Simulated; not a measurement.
# Timings for CH6GeS2: HF and B97

CH6GeS2 (SMILES [CH3][GeH2][S]S) has 10 atoms, and is taken here as neutral and with spin multiplicity 3, which need not be its ground state. A run at the B97/6-31G* level (94 basis functions) finished in 11 s, on 4 threads of an Intel Xeon at 2.6 GHz.

Neighbour distances include: Ge–S 2.24 Å, Ge–C 1.95 Å, S–S 2.06 Å, Ge–H 1.54 Å. Single points, run with an electronic-structure code. Settings: unrestricted. Hardware for each run: 4 threads of an Intel Xeon at 2.6 GHz.
- HF (cc-pVTZ, 225 functions; also forces): 24 s; energy −2911.76317 hartree, dipole 2.73 D
- B97 (6-31G*, 94 functions): 11 s; energy −2914.44138 hartree

No cost ratio is given, since the runs differ in settings.

The B97/6-31G* run was launched with `dft run in.yaml --threads 4 --pin off --events-out ev --progress --plain --max-ram 10444MiB`.

Times are wall-clock times, each measured once on a shared host, where other jobs can slow it. The program was a development build of December 2026, and later builds may differ in speed. Unless noted, its times include a search for a lower state from other starts. Results belong to these settings; their convergence is not shown here.
